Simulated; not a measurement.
# How long does r²SCAN take for C2H5F3OZr?

C2H5F3OZr has 12 atoms, and is taken here as neutral and with spin multiplicity 3, which need not be its ground state. A run at the r²SCAN-D4/def2-SVP level (140 basis functions) finished in 8.1 s, on 2 threads of an Arm Neoverse V2.

Neighbour distances include: Zr–F 1.89 to 2.40 Å, Zr–O 1.94 Å, Zr–C 2.54 to 2.64 Å, C–F 1.40 Å. No bond of normal length joins C2H4F3OZr and H, which come within 1.44 Å. Single points, run with an electronic-structure code. Settings: unrestricted. Each one ran with 2 threads of an Arm Neoverse V2.
- r²SCAN-D4 (def2-SVP, 140 functions; no search from other starts; core potential): 8.1 s; energy −500.50207 hartree
- HF (STO-3G, 62 functions): 1.1 s; energy −3948.98230 hartree

No cost ratio is given, since the runs differ in settings.

The r²SCAN-D4/def2-SVP run was launched with `dft run input.yaml --threads 2 --pin off --max-ram 6090MiB --events-out events.jsonl --progress --plain --runs-dir runs`.

Times are wall-clock times, each measured once on a host shared with other jobs, which makes it rough. The program was a development build of December 2026, and later builds may differ in speed. Unless noted, its times include a search for a lower state from other starts. The results hold for the settings shown, and need not be converged.
